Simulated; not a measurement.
# What wPBEh and CAM-B3LYP cost for C2H4FGaO

C2H4FGaO has 9 atoms, and is taken here with a charge of +1 and with spin multiplicity 2. A run at the CAM-B3LYP-D4/cc-pVTZ-DK level (219 basis functions) finished in 7.0 s, on 4 threads of an Intel Xeon 6975P-C (Granite Rapids).

Neighbour distances include: C–F 1.33 Å, C–O 1.35 Å, C–C 1.34 Å, Ga–H 1.71 Å. No bond of normal length joins C2H3FO and GaH, which come within 2.36 Å. Single points, computed with an electronic-structure code. Each run used 4 threads of an Intel Xeon 6975P-C (Granite Rapids).

| Method | Basis | Energy (hartree) | Wall time | Notes |
| --- | --- | --- | --- | --- |
| wPBEh | 6-31G (71 functions) | −2177.24690 | 1.4 s | unrestricted |
| CAM-B3LYP-D4 | cc-pVTZ-DK (219 functions) | −2197.51377 | 7.0 s | restricted open-shell; also forces |
| revPBE0-D3(BJ) | 6-31G (71 functions) | −2177.50756 | 3.5 s | unrestricted; also forces |

No ratio to wPBEh/6-31G is drawn for CAM-B3LYP-D4/cc-pVTZ-DK or revPBE0-D3(BJ)/6-31G, since the runs differ in settings.

The CAM-B3LYP-D4/cc-pVTZ-DK run was launched with `dft run in.yaml --threads 4 --pin off --events-out ev --progress --plain --max-ram 10444MiB`.

Times are wall-clock times, each measured once on a host shared with other jobs, which makes it rough. The program was a development build of December 2026, and later builds may differ in speed. Unless noted, its times include a search for a lower state from other starts. The results hold for the settings shown, and need not be converged.
